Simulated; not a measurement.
# Timings for C7H10O: r²SCAN, CCSD(T) and more

C7H10O (SMILES C#CC1CC(OC)C1) has 18 atoms, and is taken here as neutral and with spin multiplicity 1. A run at the CCSD(T)/def2-SVP level (162 basis functions) finished in 2.8 min, on 2 threads of an Intel Xeon at 2.5 GHz (Skylake/Cascade Lake). Every run below took under five minutes.

Neighbour distances: C–O 1.40 Å, C–C 1.21 to 1.56 Å, C–H 1.07 to 1.11 Å. Single points, run with an electronic-structure code. Each run used 2 threads of an Intel Xeon at 2.5 GHz (Skylake/Cascade Lake).

| Method | Basis | Energy (hartree) | Correlation energy (hartree) | Wall time | Notes |
| --- | --- | --- | --- | --- | --- |
| MP2 | def2-TZVPP (388 functions) | −347.16260 | −1.38208 | 50 s | 8 frozen orbitals |
| CCSD(T) | def2-SVP (162 functions) | −346.63245 | −1.23945 | 2.8 min | 8 frozen orbitals |

No ratio is drawn from the two times, since the runs differ in settings.

Another geometry was used too. Neighbour distances: C–O 1.40 Å, C–C 1.20 to 1.55 Å, C–H 1.05 to 1.10 Å. Single point, computed with an electronic-structure code. Settings: def2-SVP (162 functions); no search from other starts. r²SCAN-D4 took 6.9 s on 2 threads of an Intel Xeon at 2.5 GHz (Skylake/Cascade Lake). Result: energy −347.40703 hartree, HOMO–LUMO gap 6.54 eV.

The CCSD(T)/def2-SVP run was launched with `dft run input.yaml --threads 2 --pin off --max-ram 5220MiB --events-out events.jsonl --progress --plain --runs-dir runs`.

Each time is the wall time of a single run on a shared host, where other jobs can slow it. The program was a development build of December 2026, and later builds may differ in speed. Unless noted, its times include a search for a lower state from other starts. The results hold for the settings shown, and need not be converged.
